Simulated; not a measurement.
# C6H4O2S: results and run times by method

C6H4O2S (SMILES O=Cc1cscc1C=O) has 13 atoms, and is taken here as neutral and with spin multiplicity 1. A run at the CCSD(T)/def2-SVP level (150 basis functions) finished in 98 s, on 2 threads of an Arm Neoverse V2. Every run below took under five minutes.

Neighbour distances: C–S 1.72 Å, C–O 1.21 Å, C–C 1.38 to 1.49 Å, C–H 1.09 to 1.12 Å. Single points, computed with an electronic-structure code. Each run used 2 threads of an Arm Neoverse V2.
- MP2 (def2-TZVPP, 346 functions; 13 frozen orbitals): 28 s; energy −778.48028 hartree, correlation energy −1.56090 hartree
- CCSD(T) (def2-SVP, 150 functions; 13 frozen orbitals): 98 s; energy −777.69710 hartree, correlation energy −1.35482 hartree

No cost ratio is given, since the runs differ in settings.

Another geometry was used too. Neighbour distances: C–S 1.71 Å, C–O 1.20 to 1.21 Å, C–C 1.37 to 1.47 Å, C–H 1.07 to 1.11 Å. Single point, run with an electronic-structure code. Settings: def2-SVP (150 functions); no search from other starts. r²SCAN-D4 took 4.8 s on 2 threads of an Arm Neoverse V2. Result: energy −779.01969 hartree, HOMO–LUMO gap 3.04 eV.

The CCSD(T)/def2-SVP run was launched with `dft run input.yaml --threads 2 --pin off --max-ram 5220MiB --events-out events.jsonl --progress --plain --runs-dir runs`.

Each time is the wall time of a single run on a shared host, where other jobs can slow it. The program was a development build of December 2026, and later builds may differ in speed. Unless noted, its times include a search for a lower state from other starts. Results belong to these settings; their convergence is not shown here.
